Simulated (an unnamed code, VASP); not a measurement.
# Ge10H2S2: results and run times by method

The system is a slab of composition Ge10H2S2. A run at the HSE06 level (14 atoms, 6×6×1 k mesh) took 28 min in the unnamed code, on 2 threads of an Intel Xeon 6975P-C (Granite Rapids).

Starting cell: 14 atoms, edges of 3.999, 3.999 and 32.757 Å, angles of 90°, 90° and 120°. Relaxation of the atoms, run with the unnamed code. Further output: fields on a grid. Settings: plane waves to 500 eV with PAW; a 9×9×1 k mesh; no spin polarisation. r²SCAN+rVV10 took 20 min on 2 threads of an Intel Xeon 6975P-C (Granite Rapids). Result: gap 0.43 eV.

Another structure of this composition: 14 atoms, edges of 4.074, 4.074 and 33.017 Å, angles of 90°, 90° and 120°. Single point with fields on a grid, run with the unnamed code. Settings: plane waves to 420 eV with PAW (an earlier set); a 6×6×1 k mesh; no spin polarisation. HSE06 took 28 min on 2 threads of an Intel Xeon 6975P-C (Granite Rapids). Result: gap 0.61 eV.

Another structure of this composition: 14 atoms, edges of 4.013, 4.013 and 32.807 Å, angles of 90°, 90° and 120°. Single point with forces and stress, computed with VASP 6.6.1. Settings: plane waves to 410 eV with PAW (Ge_d, H, S); a 9×9×1 k mesh; no spin polarisation; PBEsol. Result: gap 0.07 eV, largest force 0.035 eV/Å.

The HSE06 run was launched with `dft run input.yaml --threads 2 --pin off --max-ram 5120MiB --backend cpu --events-out ev --progress --plain --runs-dir out`.

Times are wall-clock times, each measured once on a shared host, where other jobs can slow it. The times of the unnamed code are those of a development build of December 2026. Gaps lie between the cell's highest filled and lowest empty level on the k mesh. Results belong to these settings; their convergence is not shown here.
